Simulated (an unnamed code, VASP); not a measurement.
What PBE and r²SCAN cost for SiTe2

The system is a crystal of composition SiTe2. A relaxation of cell and atoms at the r²SCAN level (3 atoms, 6×6×5 k mesh) took 12 min in VASP, with 1 MPI rank on an Intel Xeon.

Starting cell: 3 atoms, space group P6/mmm, edges of 4.250, 4.250 and 4.675 Å, angles of 90°, 90° and 120°, 24.38 Å³ per atom. Relaxation of cell and atoms, computed with VASP 6.6.1. Settings: plane waves to 600 eV with PAW (Si, Te); a 6×6×5 k mesh; no spin polarisation. r²SCAN took 12 min with 1 MPI rank on an Intel Xeon. Result: relaxed volume 25.94 Å³/atom, no gap.

The time of r²SCAN includes a first step with PBE, which took 9.6 s.

Starting cell: 6 atoms, space group P6/mmm, edges of 7.254, 7.254 and 3.674 Å, angles of 90°, 90° and 120°, 27.90 Å³ per atom. Relaxation of cell and atoms, run with the unnamed code. Further output: fields on a grid. Settings: plane waves to 420 eV with PAW; a 6×6×10 k mesh; no spin polarisation; PBE. Result: relaxed volume 28.21 Å³/atom, no gap.

Each step of the r²SCAN run was launched with:
    mpirun -np 1 vasp_std > vasp.out

Each time is the wall time of a single run on a host shared with other jobs, which makes it rough. The unnamed code was a development build of December 2026. The results hold for the settings shown, and need not be converged.
